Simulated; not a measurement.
Timings for C5H5Cl3O: r²SCAN, CCSD(T) and more

C5H5Cl3O (SMILES C=C(C(C)=O)C(Cl)(Cl)Cl) has 14 atoms, and is taken here as neutral and with spin multiplicity 1. A run at the CCSD(T)/def2-SVP level (163 basis functions) finished in 66 s, on 4 threads of an Arm Neoverse V2. Every run below took under five minutes.

Neighbour distances: C–Cl 1.80 to 1.81 Å, C–O 1.21 Å, C–C 1.34 to 1.53 Å, C–H 1.09 to 1.10 Å. Single points, computed with an electronic-structure code. Each one ran with 4 threads of an Arm Neoverse V2.

Method   Basis                       Energy (hartree)  Correlation energy (hartree)  Wall time  Notes
MP2      def2-TZVPP (382 functions)  −1647.30999       −1.61704                      19 s       21 frozen orbitals
CCSD(T)  def2-SVP (163 functions)    −1646.29040       −1.37620                      66 s       21 frozen orbitals

No cost ratio is given, since the runs differ in settings.

Another geometry was used too. Neighbour distances: C–Cl 1.77 to 1.78 Å, C–O 1.20 Å, C–C 1.33 to 1.51 Å, C–H 1.08 to 1.09 Å. Single point, run with an electronic-structure code. Settings: def2-SVP (163 functions); no search from other starts. r²SCAN-D4 took 3.3 s on 4 threads of an Arm Neoverse V2. Result: energy −1648.45545 hartree.

The CCSD(T)/def2-SVP run was launched with:
    dft run input.yaml --threads 4 --pin off --max-ram 7830MiB --events-out events.jsonl --progress --plain --runs-dir runs

Each time is the wall time of a single run on a host shared with other jobs, which makes it rough. The program was a development build of December 2026, and later builds may differ in speed. Unless noted, its times include a search for a lower state from other starts. The results hold for the settings shown, and need not be converged.
